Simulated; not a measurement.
# Timings for C4H10P2S: r²SCAN, CCSD(T) and more

C4H10P2S (SMILES S=[PH]1CCPCC1) has 17 atoms, and is taken here as neutral and with spin multiplicity 1. A run at the CCSD(T)/def2-SVP level (160 basis functions) finished in 48 s, on 4 threads of an Arm Neoverse V1.

Neighbour distances include: P–S 1.95 Å, C–P 1.85 to 1.88 Å, C–C 1.54 Å, P–H 1.44 Å. Single points, computed with an electronic-structure code. Hardware for each run: 4 threads of an Arm Neoverse V1.
- PBE0 (def2-SVPD, 235 functions; also forces): 11 s; energy −1238.34930 hartree, HOMO–LUMO gap 6.41 eV, dipole 4.76 D
- MP2 (def2-TZVPP, 390 functions; 19 frozen orbitals): 17 s; energy −1237.58930 hartree, correlation energy −1.17258 hartree
- CCSD(T) (def2-SVP, 160 functions; 19 frozen orbitals): 48 s; energy −1236.91357 hartree, correlation energy −1.05442 hartree

No ratio to PBE0/def2-SVPD is drawn for MP2/def2-TZVPP or CCSD(T)/def2-SVP, since the runs differ in settings.

Another geometry was used too. Neighbour distances include: P–S 1.93 Å, C–P 1.84 to 1.86 Å, C–C 1.52 Å, P–H 1.40 to 1.41 Å. Single point, run with an electronic-structure code. Settings: def2-SVP (160 functions); no search from other starts. r²SCAN-D4 took 3.3 s on 4 threads of an Arm Neoverse V1. Result: energy −1238.74117 hartree.

The CCSD(T)/def2-SVP run was launched with `dft run input.yaml --threads 4 --pin off --max-ram 7830MiB --events-out events.jsonl --progress --plain --runs-dir runs`.

Times are wall-clock times, each measured once on a shared host, where other jobs can slow it. The program was a development build of December 2026, and later builds may differ in speed. Unless noted, its times include a search for a lower state from other starts. The results hold for the settings shown, and need not be converged.
